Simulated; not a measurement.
# NaIn26P26: results and run times by method

The system is a supercell of composition NaIn26P26 with a charge of −1 per cell. A run at the HSE06 level (53 atoms, 1×1×1 shifted k mesh) took 30 s, on one NVIDIA H100 GPU and 2 threads of an AMD EPYC 7R13 (Zen 3), building on an earlier run.

Cell: 53 atoms, edges of 12.533 Å, angles of 60°, 26.27 Å³ per atom. Single points with forces, run with an electronic-structure code. Settings: no spin polarisation. Hardware for each run: one NVIDIA H100 GPU and 2 threads of an AMD EPYC 7R13 (Zen 3).
- PBE (plane waves to 420 eV with PAW (an earlier set); 2×2×2 shifted mesh; started from an earlier run; also populations and analysis of states): 16 s; gap 0.56 eV, largest force 0.038 eV/Å
- r²SCAN (plane waves to 500 eV with PAW (an earlier set); 2×2×2 shifted mesh): 18 s; gap 0.72 eV, largest force 0.163 eV/Å
- HSE06 (plane waves to 420 eV with PAW (an earlier set); 1×1×1 shifted mesh; started from an earlier run; also populations and analysis of states): 30 s; largest force 0.369 eV/Å

No ratio to PBE is drawn for r²SCAN or HSE06, since the runs differ in settings. At one k point in this cell, the results of HSE06 may be off.

Times are wall-clock times, each measured once on a shared host, where other jobs can slow it. Other jobs may have used the GPU too. The times of the program are those of a development build of December 2026. Gaps lie between the cell's highest filled and lowest empty level on the k mesh. Results belong to these settings; their convergence is not shown here.
